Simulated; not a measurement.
# Timings for C4H8F2OS: HF and r²SCAN

C4H8F2OS (SMILES CSCOC(F)CF) has 16 atoms, and is taken here as neutral and with spin multiplicity 1. A run at the r²SCAN-D4/def2-SVP level (156 basis functions) needed 2.2 s, on 4 threads of an Arm Neoverse V1. Every run below took under ten seconds.

Neighbour distances include: C–S 1.82 Å, C–F 1.36 to 1.38 Å, C–O 1.38 to 1.41 Å, C–C 1.53 Å. Single points, run with an electronic-structure code. Hardware for each run: 4 threads of an Arm Neoverse V1.

| Method | Basis | Energy (hartree) | Wall time | Notes |
| --- | --- | --- | --- | --- |
| r²SCAN-D4 | def2-SVP (156 functions) | −829.62513 | 2.2 s | no search from other starts |
| HF | STO-3G (52 functions) | −817.37548 | 0.22 s |  |

No cost ratio is given, since the runs differ in settings.

The r²SCAN-D4/def2-SVP run was launched with `dft run input.yaml --threads 4 --pin off --max-ram 7830MiB --events-out events.jsonl --progress --plain --runs-dir runs`.

Each time is the wall time of a single run on a host shared with other jobs, which makes it rough. The program was a development build of December 2026, and later builds may differ in speed. Unless noted, its times include a search for a lower state from other starts. Results belong to these settings; their convergence is not shown here.
